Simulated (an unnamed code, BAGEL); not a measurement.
# Timings for C2H3OSi: HF and r²SCAN

C2H3OSi has 7 atoms, and is taken here as neutral and with spin multiplicity 2. A geometry optimisation at the r²SCAN-D4/def2-SVP level (75 basis functions) finished in 21 s in the unnamed code, on 2 threads of an AMD EPYC 9R14 (Zen 4). Every run below took under a minute.

Neighbour distances at the start include: Si–O 1.64 Å, Si–C 1.83 Å, C–C 1.21 Å, Si–H 1.45 Å. Geometry optimisation, run with the unnamed code. Settings: def2-SVP (75 functions); unrestricted. r²SCAN-D4 took 21 s on 2 threads of an AMD EPYC 9R14 (Zen 4). Result: energy −442.33924 hartree, dipole 1.76 D.

Another geometry was used too. Neighbour distances include: Si–O 1.71 Å, Si–C 1.88 Å, C–C 1.21 Å, Si–H 1.55 Å. Single point, computed with BAGEL 1.2.2. Settings: cc-pVDZ (75 functions); unrestricted; density fitting with tzvpp-jkfit. HF took 2.1 s on 1 thread of an Arm Neoverse V2. Result: energy −441.20993 hartree, dipole 1.21 D.

The r²SCAN-D4/def2-SVP run was launched with `dft run input.yaml --threads 2 --pin off --max-ram 3072MiB --backend cpu --events-out ev --progress --plain --runs-dir out`.

Each time is the wall time of a single run on a shared host, where other jobs can slow it. The unnamed code was a development build of December 2026, and later builds may differ in speed. Unless noted, its times include a search for a lower state from other starts. Results belong to these settings; their convergence is not shown here.
